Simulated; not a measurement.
# C3H7FSi2: results and run times by method

C3H7FSi2 (SMILES CC#C[SiH](F)[SiH3]) has 13 atoms, and is taken here as neutral and with spin multiplicity 1. A run at the r²SCAN-D4/def2-SVP level (127 basis functions) finished in 3.6 s, on 2 threads of an Intel Xeon at 2.7 GHz. Every run below took under ten seconds.

Neighbour distances include: Si–Si 2.30 Å, Si–F 1.62 Å, Si–C 1.84 Å, C–C 1.21 to 1.44 Å. Single points, run with an electronic-structure code. Hardware for each run: 2 threads of an Intel Xeon at 2.7 GHz.

| Method | Basis | Energy (hartree) | Wall time | Notes |
| --- | --- | --- | --- | --- |
| r²SCAN-D4 | def2-SVP (127 functions) | −796.83762 | 3.6 s | no search from other starts |
| HF | STO-3G (45 functions) | −785.51004 | 0.45 s |  |

No cost ratio is given, since the runs differ in settings.

The r²SCAN-D4/def2-SVP run was launched with `dft run input.yaml --threads 2 --pin off --max-ram 4350MiB --events-out events.jsonl --progress --plain --runs-dir runs`.

Times are wall-clock times, each measured once on a host shared with other jobs, which makes it rough. The times of the program are those of a development build of December 2026. Unless noted, its times include a search for a lower state from other starts. Results belong to these settings; their convergence is not shown here.
